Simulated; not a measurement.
# What HF and r²SCAN cost for C3H10ClNSi2

C3H10ClNSi2 (SMILES C=CCN[SiH2][SiH2]Cl) has 17 atoms, and is taken here as neutral and with spin multiplicity 1. A run at the r²SCAN-D4/def2-SVP level (160 basis functions) took 2.7 s, on 4 threads of an Arm Neoverse V1. Every run below took under ten seconds.

Neighbour distances include: Si–Cl 2.03 Å, Si–Si 2.31 Å, Si–N 1.72 Å, C–N 1.44 Å. Single points, run with an electronic-structure code. Hardware for each run: 4 threads of an Arm Neoverse V1.
- r²SCAN-D4 (def2-SVP, 160 functions; no search from other starts): 2.7 s; energy −1213.65709 hartree
- HF (STO-3G, 57 functions): 0.26 s; energy −1197.60368 hartree

No ratio is drawn from the two times, since the runs differ in settings.

The r²SCAN-D4/def2-SVP run was launched with `dft run input.yaml --threads 4 --pin off --max-ram 7830MiB --events-out events.jsonl --progress --plain --runs-dir runs`.

Times are wall-clock times, each measured once on a shared host, where other jobs can slow it. The program was a development build of December 2026, and later builds may differ in speed. Unless noted, its times include a search for a lower state from other starts. Results belong to these settings; their convergence is not shown here.
